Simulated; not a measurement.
# Timings for Mo33S64: PBE, HSE06 and more

The system is a supercell of composition Mo33S64 with a charge of +4 per cell. A run at the HSE06 level (97 atoms, 1×1×1 shifted k mesh) finished in 40 s, on one NVIDIA H100 GPU and 4 threads of an AMD EPYC 7R13 (Zen 3), building on an earlier run.

Cell: 97 atoms, edges of 12.489, 12.489 and 12.083 Å, angles of 90°, 90° and 120°, 16.83 Å³ per atom. Single points with forces, run with an electronic-structure code. Settings: a 1×1×1 shifted k mesh; no spin polarisation. Each run used one NVIDIA H100 GPU and 4 threads of an AMD EPYC 7R13 (Zen 3).
- PBE (plane waves to 420 eV with PAW (an earlier set); started from an earlier run): 2.2 s; gap 0.12 eV, largest force 0.025 eV/Å
- r²SCAN (plane waves to 500 eV with PAW (an earlier set)): 3.1 s; gap 0.25 eV, largest force 0.217 eV/Å
- HSE06 (plane waves to 420 eV with PAW (an earlier set); started from an earlier run; also populations and analysis of states): 40 s; gap 0.71 eV, largest force 0.582 eV/Å

No ratio to PBE is drawn for r²SCAN or HSE06, since the runs differ in settings. The gap is 0.59 eV wider with HSE06 than with PBE.

Times are wall-clock times, each measured once on a host shared with other jobs, which makes it rough. Other jobs may have used the GPU too. The times of the program are those of a development build of December 2026. Gaps lie between the cell's highest filled and lowest empty level on the k mesh. Results belong to these settings; their convergence is not shown here.
